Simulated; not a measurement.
# CH3AgGa: results and run times by method

CH3AgGa has 6 atoms, and is taken here with a charge of +1 and with spin multiplicity 1. A run at the r²SCAN-D4/def2-SVP level (92 basis functions) needed 3.6 s, on 1 thread of an Arm Neoverse V1. Every run below took under a minute.

Neighbour distances: Ag–C 2.18 Å, C–H 1.10 Å. No bond of normal length joins CH3Ag and Ga, which come within 2.62 Å. Single points, run with an electronic-structure code. Each run used 1 thread of an Arm Neoverse V1.

| Method | Basis | Energy (hartree) | Wall time | Notes |
| --- | --- | --- | --- | --- |
| r²SCAN-D4 | def2-SVP (92 functions) | −2111.19333 | 3.6 s | no search from other starts; core potential |
| HF | STO-3G (53 functions) | −7086.29573 | 9.9 s |  |

No ratio is drawn from the two times, since the runs differ in settings.

The r²SCAN-D4/def2-SVP run was launched with `dft run input.yaml --threads 1 --pin off --max-ram 2610MiB --events-out events.jsonl --progress --plain --runs-dir runs`.

Times are wall-clock times, each measured once on a shared host, where other jobs can slow it. The program was a development build of December 2026, and later builds may differ in speed. Unless noted, its times include a search for a lower state from other starts. Results belong to these settings; their convergence is not shown here.
